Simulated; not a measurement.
# Ge2Si2H10 at 11 levels of theory: results, times and hardware

Ge2Si2H10 (SMILES [SiH3][GeH2][GeH2][SiH3]) has 14 atoms, and is taken here as neutral and with spin multiplicity 1. A run at the CCSD(T)/def2-SVP level (150 basis functions) took 21 s, on 4 threads of an Arm Neoverse V2.

Neighbour distances: Ge–Ge 2.43 Å, Ge–Si 2.38 Å, Ge–H 1.54 Å, Si–H 1.49 Å. Single points, computed with an electronic-structure code. Hardware for each run: 4 threads of an Arm Neoverse V2.

| Method | Basis | Energy (hartree) | Correlation energy (hartree) | HOMO–LUMO gap (eV) | Dipole (D) | Wall time | Notes |
| --- | --- | --- | --- | --- | --- | --- | --- |
| BLYP-D4 | def2-TZVPP (320 functions) | −4739.12921 | – | 5.57 | – | 3.4 s |  |
| revPBE-D4 | def2-TZVPP (320 functions) | −4738.61341 | – | 5.69 | – | 3.1 s |  |
| B97M-V | def2-TZVPP (320 functions) | −4738.10614 | – | 6.14 | – | 15 s |  |
| r²SCAN-D4 | def2-TZVPP (320 functions) | −4738.95507 | – | 6.16 | 0.05 | 7.0 s | also forces |
| BHLYP-D4 | def2-TZVPP (320 functions) | −4739.00041 | – | 9.18 | – | 6.5 s |  |
| HSE06-D4 | def2-TZVPP (320 functions) | −4738.24805 | – | 6.71 | – | 6.5 s |  |
| PBE0-D4 | def2-TZVPP (320 functions) | −4738.26231 | – | 7.45 | – | 6.5 s |  |
| B2PLYP | def2-TZVPP (320 functions) | −4738.03196 | – | – | – | 9.5 s | 28 frozen orbitals |
| MP2 | def2-TZVPP (320 functions) | −4735.23474 | −0.78736 | – | – | 7.0 s | 28 frozen orbitals |
| RPA@PBE | def2-TZVPP (320 functions) | −4735.75022 | −1.39301 | – | – | 8.0 s | 28 frozen orbitals |
| CCSD(T) | def2-SVP (150 functions) | −4734.47389 | −0.76167 | – | – | 21 s | 28 frozen orbitals |

With matching settings and hardware, B2PLYP/def2-TZVPP took about 2.8 times as long as BLYP-D4/def2-TZVPP, MP2/def2-TZVPP about 2.1 times and RPA@PBE/def2-TZVPP about 2.4 times. No ratio to BLYP-D4/def2-TZVPP is drawn for r²SCAN-D4/def2-TZVPP or CCSD(T)/def2-SVP, since the runs differ in settings.

The CCSD(T)/def2-SVP run was launched with `dft run in.yaml --threads 4 --pin off --events-out ev --progress --plain --max-ram 11315MiB`.

Times are wall-clock times, each measured once on a shared host, where other jobs can slow it. The times of the program are those of a development build of December 2026. Unless noted, its times include a search for a lower state from other starts. The results hold for the settings shown, and need not be converged.
